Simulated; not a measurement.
# What PBE and CCSD(T) cost for Na2Se

Na2Se has 3 atoms, and is taken here with a charge of −1 and with spin multiplicity 2. A run at the CCSD(T)/def2-TZVPD level (127 basis functions) finished in 27 s, on 4 threads of an Arm Neoverse V1, building on an earlier run. Every run below took under a minute.

Neighbour distances: Na–Se 2.56 Å, Na–Na 4.14 Å. Single points, computed with an electronic-structure code. Settings: def2-TZVPD (127 functions); unrestricted. Hardware for each run: 4 threads of an Arm Neoverse V1.

| Method | Energy (hartree) | Correlation energy (hartree) | Wall time | Notes |
| --- | --- | --- | --- | --- |
| PBE-D4 | −2725.64356 | – | 2.5 s | no search from other starts; started from an earlier run |
| r²SCAN-D4 | −2726.16081 | – | 5.5 s | no search from other starts; started from an earlier run |
| PBE0-D4 | −2725.74445 | – | 21 s |  |
| CCSD(T) | −2724.28542 | −0.65575 | 27 s | 11 frozen orbitals; no search from other starts; started from an earlier run |

No ratio to PBE-D4 is drawn for r²SCAN-D4, PBE0-D4 or CCSD(T), because of different settings or a start from an earlier run. The highest filled level lies above zero in at least one run, where the extra charge is then held only by the finite basis.

The CCSD(T) run was launched with `dft run in.yaml --threads 4 --pin off --events-out ev --progress --plain --max-ram 3916MiB`.

Times are wall-clock times, each measured once on a shared host, where other jobs can slow it. The program was a development build of December 2026, and later builds may differ in speed. Unless noted, its times include a search for a lower state from other starts. The results hold for the settings shown, and need not be converged.
